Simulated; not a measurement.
# How long does CCSD(T) take for CH6OSSi2?

CH6OSSi2 (SMILES [SiH3]S[SiH]1CO1) has 11 atoms, and is taken here as neutral and with spin multiplicity 1. A run at the CCSD(T)/def2-TZVPP level (272 basis functions) finished in 92 s, on 4 threads of an Intel Xeon Platinum 8488C (Sapphire Rapids). Every run below took under five minutes.

Neighbour distances include: Si–S 2.11 to 2.15 Å, Si–O 1.65 Å, Si–C 1.80 Å, C–O 1.49 Å. Single points, run with an electronic-structure code. Each one ran with 4 threads of an Intel Xeon Platinum 8488C (Sapphire Rapids).

| Method | Basis | Energy (hartree) | Correlation energy (hartree) | HOMO–LUMO gap (eV) | Dipole (D) | Wall time | Notes |
| --- | --- | --- | --- | --- | --- | --- | --- |
| PBE-D4 | def2-TZVPP (272 functions) | −1093.63239 | – | 4.93 | 1.83 | 2.1 s | also forces |
| r²SCAN-D4 | def2-TZVPP (272 functions) | −1094.09317 | – | 5.43 | 1.92 | 3.3 s | also forces |
| PBE0-D4 | def2-TZVPP (272 functions) | −1093.72533 | – | 6.99 | – | 2.7 s |  |
| ωB97M-V | def2-TZVPP (272 functions) | −1094.11928 | – | 10.94 | 2.11 | 8.0 s | also forces |
| ωB97X-V | def2-TZVPP (272 functions) | −1094.04145 | – | 11.32 | – | 6.0 s |  |
| B2PLYP | def2-TZVPP (272 functions) | −1093.77344 | – | – | – | 4.4 s | 17 frozen orbitals |
| MP2 | def2-QZVPP (504 functions) | −1092.65449 | −0.88613 | – | – | 18 s | 17 frozen orbitals |
| CCSD(T) | def2-TZVPP (272 functions) | −1092.64537 | −0.91204 | – | – | 92 s | 17 frozen orbitals |

On like hardware and at like settings, r²SCAN-D4/def2-TZVPP took about 1.6 times as long as PBE-D4/def2-TZVPP, and ωB97M-V/def2-TZVPP about 3.8 times. No ratio to PBE-D4/def2-TZVPP is drawn for the other higher levels, since the runs differ in settings.

The CCSD(T)/def2-TZVPP run was launched with `dft run in.yaml --threads 4 --pin off --events-out ev --progress --plain --max-ram 10444MiB`.

Times are wall-clock times, each measured once on a shared host, where other jobs can slow it. The times of the program are those of a development build of December 2026. Unless noted, its times include a search for a lower state from other starts. The results hold for the settings shown, and need not be converged.
